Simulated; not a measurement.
# Timings for CuZn95O96: PBEsol and HSE06

The system is a supercell of composition CuZn95O96 with a charge of −1 per cell. A run at the HSE06 level (192 atoms, 1×1×1 shifted k mesh) took 6.2 min, on one NVIDIA GB300 GPU and 8 threads of an Arm Neoverse V2. Every run below took under ten minutes.

Cell: 192 atoms, edges of 12.920, 16.783 and 10.429 Å, angles of 90°, 11.78 Å³ per atom. Single point with forces, populations and analysis of states, run with an electronic-structure code. Settings: plane waves to 420 eV with PAW; a 1×1×1 shifted k mesh; no spin polarisation; symmetry off. HSE06 took 6.2 min on one NVIDIA GB300 GPU and 8 threads of an Arm Neoverse V2. Result: gap 0.66 eV, largest force 0.808 eV/Å.

The forces show that the atoms are well away from equilibrium.

Starting cell: 192 atoms, edges of 12.920, 16.783 and 10.429 Å, angles of 90°, 11.78 Å³ per atom. Its atoms' positions may differ from those above. Relaxation of the atoms, computed with an electronic-structure code. Further output: populations. Settings: plane waves to 420 eV with PAW; a 1×1×1 shifted k mesh; no spin polarisation; symmetry off. PBEsol took 36 s on one NVIDIA GB300 GPU and 8 threads of an Arm Neoverse V2. Result: gap 0.17 eV.

The HSE06 run was launched with `dft run in.yaml --threads 8 --pin off --max-ram 118750MiB --runs-dir r --events-out ev --progress --plain --backend cuda --devices 0,`.

Times are wall-clock times, each measured once on a host shared with other jobs, which makes it rough. Other jobs may have used the GPU too. The program was a development build of December 2026, and later builds may differ in speed. Gaps lie between the cell's highest filled and lowest empty level on the k mesh. The results hold for the settings shown, and need not be converged.
